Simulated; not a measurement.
# Timings for CHBNSe: HF and r²SCAN

CHBNSe (SMILES [B][Se].[CH][N]) has 5 atoms, and is taken here as neutral and with spin multiplicity 2. A run at the r²SCAN-D4/def2-SVP level (79 basis functions) needed 6.0 s, on 1 thread of an Intel Xeon at 2.5 GHz (Skylake/Cascade Lake). Every run below took under ten seconds.

Neighbour distances: B–Se 1.71 Å, C–N 1.14 Å, C–H 1.06 Å. No bond of normal length joins CHN and BSe, which come within 3.30 Å. Single points, computed with an electronic-structure code. Settings: unrestricted. Each one ran with 1 thread of an Intel Xeon at 2.5 GHz (Skylake/Cascade Lake).
- r²SCAN-D4 (def2-SVP, 79 functions; no search from other starts): 6.0 s; energy −2519.28670 hartree
- HF (STO-3G, 34 functions): 3.9 s; energy −2489.52062 hartree

No ratio is drawn from the two times, since the runs differ in settings. ⟨S²⟩ of the unrestricted determinant reaches 0.95, against 0.75 for a pure spin state. A busy host probably lengthened the run of HF/STO-3G.

The r²SCAN-D4/def2-SVP run was launched with `dft run input.yaml --threads 1 --pin off --max-ram 2610MiB --events-out events.jsonl --progress --plain --runs-dir runs`.

Times are wall-clock times, each measured once on a host shared with other jobs, which makes it rough. The program was a development build of December 2026, and later builds may differ in speed. Unless noted, its times include a search for a lower state from other starts. The results hold for the settings shown, and need not be converged.
